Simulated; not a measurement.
# How long does r²SCAN take for SiPNH5O?

SiPNH5O (SMILES N[SiH]OP) has 9 atoms, and is taken here as neutral and with spin multiplicity 2. A run at the r²SCAN-D4/def2-SVP level (89 basis functions) finished in 2.7 s, on 2 threads of an Arm Neoverse V1. Every run below took under ten seconds.

Neighbour distances include: P–O 1.63 Å, Si–O 1.66 Å, Si–N 1.72 Å, P–H 1.40 to 1.41 Å. Single points, computed with an electronic-structure code. Settings: unrestricted. Each one ran with 2 threads of an Arm Neoverse V1.

| Method | Basis | Energy (hartree) | Wall time | Notes |
| --- | --- | --- | --- | --- |
| r²SCAN-D4 | def2-SVP (89 functions) | −763.41022 | 2.7 s | no search from other starts |
| HF | STO-3G (33 functions) | −752.97362 | 0.16 s |  |

No cost ratio is given, since the runs differ in settings.

The r²SCAN-D4/def2-SVP run was launched with `dft run input.yaml --threads 2 --pin off --max-ram 4350MiB --events-out events.jsonl --progress --plain --runs-dir runs`.

Times are wall-clock times, each measured once on a shared host, where other jobs can slow it. The program was a development build of December 2026, and later builds may differ in speed. Unless noted, its times include a search for a lower state from other starts. Results belong to these settings; their convergence is not shown here.
